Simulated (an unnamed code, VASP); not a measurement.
# The cost of calculations on ScAgN2

The system is a crystal of composition ScAgN2. A relaxation of cell and atoms at the r²SCAN level (8 atoms, 6×6×2 k mesh) took 37 s in the unnamed code, on 1 thread of an Intel Xeon 6975P-C (Granite Rapids).

Starting cell: 8 atoms, space group P6_3/mmc, edges of 3.294, 3.294 and 12.622 Å, angles of 90°, 90° and 60°, 14.83 Å³ per atom. Relaxation of cell and atoms, run with the unnamed code. Further output: fields on a grid. Settings: plane waves to 500 eV with PAW; a 6×6×2 k mesh; no spin polarisation. r²SCAN took 37 s on 1 thread of an Intel Xeon 6975P-C (Granite Rapids). Result: relaxed volume 14.36 Å³/atom, no gap.

The starting cell is the same as at the start above. Relaxation of cell and atoms, run with VASP 6.6.1. Settings: plane waves to 600 eV with PAW (Ag, N, Sc_sv); a 6×6×2 k mesh; no spin polarisation; PBEsol with 1 MPI rank on an Intel Xeon. Result: relaxed volume 14.05 Å³/atom, no gap.

The r²SCAN run was launched with `dft run input.yaml --threads 1 --pin off --max-ram 2560MiB --backend cpu --events-out ev --progress --plain --runs-dir out`.

Each time is the wall time of a single run on a host shared with other jobs, which makes it rough. The times of the unnamed code are those of a development build of December 2026. Results belong to these settings; their convergence is not shown here.
